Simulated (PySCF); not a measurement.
# What B97-D and ωB97X-D cost for C5H6F2O4

C5H6F2O4 (SMILES COC1OC(=O)OC1C(F)F) has 17 atoms, and is taken here as neutral and with spin multiplicity 1. An NMR calculation at the ωB97X-D/6-31G* level (166 basis functions) took 34 s in PySCF, on 1 thread of an Arm Neoverse V1. Every run below took under a minute.

Neighbour distances: C–F 1.34 to 1.35 Å, C–O 1.18 to 1.42 Å, C–C 1.54 to 1.55 Å, C–H 1.09 to 1.11 Å. NMR calculations, computed with PySCF 2.14.0 (with in-house routines). Settings: density fitting. Each run used 1 thread of an Arm Neoverse V1.

| Method | Basis | Mean C shielding (ppm) | Mean H shielding (ppm) | HOMO–LUMO gap (eV) | Wall time |
| --- | --- | --- | --- | --- | --- |
| B97-D | cc-pVDZ (184 functions) | 95.9 | 27.30 | 6.81 | 48 s |
| ωB97X-D | 6-31G* (166 functions) | 100.4 | 27.92 | 13.47 | 34 s |

No ratio is drawn from the two times, since the runs differ in settings.

Times are wall-clock times, each measured once on a shared host, where other jobs can slow it. The results hold for the settings shown, and need not be converged.
